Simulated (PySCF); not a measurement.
# The cost of calculations on C7H11F

C7H11F (SMILES CC1CC(F)C2CC12) has 19 atoms, and is taken here as neutral and with spin multiplicity 1. An NMR calculation at the PBE0/pcSseg-1 level (191 basis functions) took 26 s in PySCF, on 1 thread of an Arm Neoverse V2.

Neighbour distances: C–F 1.38 Å, C–C 1.50 to 1.54 Å, C–H 1.08 to 1.10 Å. NMR calculations, run with PySCF 2.14.0 (with in-house routines). Settings: density fitting. Each run used 1 thread of an Arm Neoverse V2.
- PBE0 (pcSseg-1, 191 functions; also field gradients): 26 s; mean C shielding 150.9 ppm, mean H shielding 30.08 ppm, HOMO–LUMO gap 9.34 eV
- ωB97X-D (MINI, 51 functions): 6.4 s; mean C shielding 197.0 ppm, mean H shielding 29.19 ppm, HOMO–LUMO gap 15.18 eV

No cost ratio is given, since the runs differ in settings.

Each time is the wall time of a single run on a shared host, where other jobs can slow it. The results hold for the settings shown, and need not be converged.
